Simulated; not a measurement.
# BSiPH5: results and run times by method

BSiPH5 (SMILES [SiH2+]BP) has 8 atoms, and is taken here with a charge of +1 and with spin multiplicity 1. A run at the CCSD(T)/def2-TZVP level (135 basis functions) needed 6.6 s, on 1 thread of an Intel Xeon 6975P-C (Granite Rapids). Every run below took under ten seconds.

Neighbour distances include: B–P 1.76 Å, B–Si 1.93 Å, P–H 1.37 to 1.38 Å, Si–H 1.46 to 1.47 Å. Single points, computed with an electronic-structure code. Hardware for each run: 1 thread of an Intel Xeon 6975P-C (Granite Rapids).
- r²SCAN-D4 (def2-SVP, 75 functions; no search from other starts): 0.90 s; energy −658.06454 hartree, HOMO–LUMO gap 2.42 eV
- HF (STO-3G, 28 functions): 0.10 s; energy −649.55762 hartree

No cost ratio is given, since the runs differ in settings.

Another geometry was used too. Neighbour distances include: B–P 1.77 Å, B–Si 1.95 Å, P–H 1.41 Å, Si–H 1.48 to 1.49 Å. Single point, run with an electronic-structure code. Settings: def2-TZVP (135 functions). CCSD(T) (11 frozen orbitals) took 6.6 s on 1 thread of an Intel Xeon 6975P-C (Granite Rapids). Result: energy −657.38938 hartree, correlation energy −0.41531 hartree.

The CCSD(T)/def2-TZVP run was launched with `dft run input.yaml --threads 1 --pin off --max-ram 2610MiB --events-out events.jsonl --progress --plain --runs-dir runs`.

Times are wall-clock times, each measured once on a shared host, where other jobs can slow it. The times of the program are those of a development build of December 2026. Unless noted, its times include a search for a lower state from other starts. The results hold for the settings shown, and need not be converged.
